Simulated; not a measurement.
# How long does CCSD(T) take for AlGeSiNH8?

AlGeSiNH8 (SMILES [AlH2][N]([SiH3])[GeH3]) has 12 atoms, and is taken here as neutral and with spin multiplicity 1. A run at the CCSD(T)/def2-TZVPP level (275 basis functions) finished in 3.8 min, on 4 threads of an Arm Neoverse V2. Every run below took under five minutes.

Neighbour distances include: Ge–N 1.86 Å, Si–N 1.73 Å, Al–N 1.79 Å, Ge–H 1.53 to 1.54 Å. Single points, run with an electronic-structure code. Each run used 4 threads of an Arm Neoverse V2.

| Method | Basis | Energy (hartree) | Correlation energy (hartree) | HOMO–LUMO gap (eV) | Dipole (D) | Wall time | Notes |
| --- | --- | --- | --- | --- | --- | --- | --- |
| LDA | def2-TZVPP (275 functions) | −2662.67246 | – | 4.53 | – | 1.6 s |  |
| revPBE-D4 | def2-TZVPP (275 functions) | −2668.29309 | – | 4.70 | – | 2.5 s |  |
| B97M-V | def2-TZVPP (275 functions) | −2668.04939 | – | 5.12 | – | 12 s |  |
| r²SCAN-D4 | def2-TZVPP (275 functions) | −2668.47294 | – | 5.26 | 0.67 | 7.0 s | also forces |
| BHLYP-D4 | def2-TZVPP (275 functions) | −2668.53417 | – | 8.55 | – | 4.3 s |  |
| HSE06-D4 | def2-TZVPP (275 functions) | −2667.98616 | – | 5.88 | – | 4.8 s |  |
| PBE0-D4 | def2-TZVPP (275 functions) | −2668.00271 | – | 6.65 | – | 4.2 s |  |
| B2PLYP | def2-TZVPP (275 functions) | −2667.91336 | – | – | – | 7.5 s | 20 frozen orbitals |
| MP2 | def2-QZVPP (526 functions) | −2666.46095 | −0.97990 | – | – | 32 s | 20 frozen orbitals |
| RPA@PBE | def2-TZVPP (275 functions) | −2666.54821 | −1.20426 | – | – | 7.0 s | 20 frozen orbitals |
| CCSD(T) | def2-TZVPP (275 functions) | −2666.18123 | −0.76218 | – | – | 3.8 min | 20 frozen orbitals |

With matching settings and hardware, B2PLYP/def2-TZVPP took about 4.7 times as long as LDA/def2-TZVPP, RPA@PBE/def2-TZVPP about 4.4 times and CCSD(T)/def2-TZVPP about 140 times. No ratio to LDA/def2-TZVPP is drawn for r²SCAN-D4/def2-TZVPP or MP2/def2-QZVPP, since the runs differ in settings.

The CCSD(T)/def2-TZVPP run was launched with `dft run in.yaml --threads 4 --pin off --events-out ev --progress --plain --max-ram 10444MiB`.

Each time is the wall time of a single run on a host shared with other jobs, which makes it rough. The times of the program are those of a development build of December 2026. Unless noted, its times include a search for a lower state from other starts. Results belong to these settings; their convergence is not shown here.
